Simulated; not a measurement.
# GaBSiH4O2: results and run times by method

GaBSiH4O2 has 9 atoms, and is taken here as neutral and with spin multiplicity 1. A run at the CCSD(T)/def2-SVP level (112 basis functions) took 8.1 s, on 2 threads of an Intel Xeon 6975P-C (Granite Rapids).

Neighbour distances include: Ga–O 1.83 Å, Si–O 1.64 to 1.69 Å, B–O 1.35 Å, Si–H 1.49 Å. Single points, computed with an electronic-structure code. Hardware for each run: 2 threads of an Intel Xeon 6975P-C (Granite Rapids).

| Method | Basis | Energy (hartree) | Correlation energy (hartree) | HOMO–LUMO gap (eV) | Dipole (D) | Wall time | Notes |
| --- | --- | --- | --- | --- | --- | --- | --- |
| PBE0 | def2-TZVPD (250 functions) | −2391.72018 | – | 6.32 | 2.27 | 7.8 s | also forces |
| MP2 | def2-TZVPP (239 functions) | −2390.08102 | −0.88632 | – | – | 4.5 s | 17 frozen orbitals |
| CCSD(T) | def2-SVP (112 functions) | −2389.40130 | −0.78360 | – | – | 8.1 s | 17 frozen orbitals |

No ratio to PBE0/def2-TZVPD is drawn for MP2/def2-TZVPP or CCSD(T)/def2-SVP, since the runs differ in settings.

Another geometry was used too. Neighbour distances include: Ga–O 1.81 Å, Si–O 1.61 to 1.62 Å, B–O 1.31 Å, Si–H 1.46 to 1.47 Å. Single point, run with an electronic-structure code. Settings: def2-SVP (112 functions); no search from other starts. r²SCAN-D4 took 1.5 s on 2 threads of an Intel Xeon 6975P-C (Granite Rapids). Result: energy −2391.59513 hartree, HOMO–LUMO gap 4.89 eV.

The CCSD(T)/def2-SVP run was launched with `dft run input.yaml --threads 2 --pin off --max-ram 4350MiB --events-out events.jsonl --progress --plain --runs-dir runs`.

Each time is the wall time of a single run on a host shared with other jobs, which makes it rough. The times of the program are those of a development build of December 2026. Unless noted, its times include a search for a lower state from other starts. Results belong to these settings; their convergence is not shown here.
